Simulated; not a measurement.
# CH8BNO at 2 levels of theory: results, times and hardware

CH8BNO has 12 atoms, and is taken here as neutral and with spin multiplicity 1. A geometry optimisation at the B3LYP/6-31G* level (76 basis functions) took 55 s, on 1 thread of an Intel Xeon Platinum 8488C (Sapphire Rapids).

Neighbour distances at the start include: B–O 1.36 Å, C–N 1.46 Å, O–H 0.97 Å, N–H 1.02 to 1.04 Å. No bond of normal length joins BH3O and CH5N, which come within 1.87 Å. Geometry optimisation, run with an electronic-structure code. Settings: 6-31G* (76 functions). B3LYP took 55 s on 1 thread of an Intel Xeon Platinum 8488C (Sapphire Rapids). Result: energy −197.78250 hartree, dipole 5.02 D.

Neighbour distances at the start include: B–O 1.40 Å, C–N 1.46 Å, O–H 0.98 Å, N–H 1.03 to 1.04 Å. No bond of normal length joins BH3O and CH5N, which come within 2.22 Å. Geometry optimisation, computed with an electronic-structure code. Settings: 6-31G* (76 functions). PBE-D4 took 44 s on 1 thread of an Arm Neoverse V2. Result: energy −197.52020 hartree, dipole 4.90 D.

The B3LYP run was launched with `dft run input.yaml --threads 1 --pin off --max-ram 2048MiB --backend cpu --events-out ev --progress --plain --runs-dir out`.

Times are wall-clock times, each measured once on a host shared with other jobs, which makes it rough. The program was a development build of December 2026, and later builds may differ in speed. Unless noted, its times include a search for a lower state from other starts. Results belong to these settings; their convergence is not shown here.
